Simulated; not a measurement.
# The cost of calculations on Si2NH5BrF

Si2NH5BrF (SMILES F[SiH](Br)N[SiH3]) has 10 atoms, and is taken here as neutral and with spin multiplicity 1. A run at the CCSD(T)/def2-TZVPP level (264 basis functions) needed 5.1 min, on 4 threads of an Arm Neoverse V1.

Neighbour distances include: Si–Br 2.21 Å, Si–F 1.59 Å, Si–N 1.69 to 1.74 Å, Si–H 1.47 to 1.49 Å. Single points, computed with an electronic-structure code. Each one ran with 4 threads of an Arm Neoverse V1.

| Method | Basis | Energy (hartree) | Correlation energy (hartree) | HOMO–LUMO gap (eV) | Dipole (D) | Wall time | Notes |
| --- | --- | --- | --- | --- | --- | --- | --- |
| PBE-D4 | def2-TZVPP (264 functions) | −3310.15340 | – | 5.95 | 1.80 | 3.1 s | also forces |
| r²SCAN-D4 | def2-TZVPP (264 functions) | −3310.86942 | – | 6.71 | 1.85 | 6.5 s | also forces |
| PBE0-D4 | def2-TZVPP (264 functions) | −3310.30830 | – | 8.15 | – | 4.5 s |  |
| ωB97M-V | def2-TZVPP (264 functions) | −3310.77289 | – | 12.02 | 1.88 | 15 s | also forces |
| ωB97X-V | def2-TZVPP (264 functions) | −3310.62918 | – | 12.51 | – | 11 s |  |
| B2PLYP | def2-TZVPP (264 functions) | −3310.28756 | – | – | – | 7.5 s | 21 frozen orbitals |
| MP2 | def2-QZVPP (493 functions) | −3308.79009 | −1.35382 | – | – | 29 s | 21 frozen orbitals |
| CCSD(T) | def2-TZVPP (264 functions) | −3308.40979 | −1.04939 | – | – | 5.1 min | 21 frozen orbitals |

At the same numerical settings on the same kind of machine, r²SCAN-D4/def2-TZVPP took about 2.1 times as long as PBE-D4/def2-TZVPP, and ωB97M-V/def2-TZVPP about 4.7 times. No ratio to PBE-D4/def2-TZVPP is drawn for the other higher levels, since the runs differ in settings.

The CCSD(T)/def2-TZVPP run was launched with `dft run in.yaml --threads 4 --pin off --events-out ev --progress --plain --max-ram 10444MiB`.

Each time is the wall time of a single run on a host shared with other jobs, which makes it rough. The program was a development build of December 2026, and later builds may differ in speed. Unless noted, its times include a search for a lower state from other starts. Results belong to these settings; their convergence is not shown here.
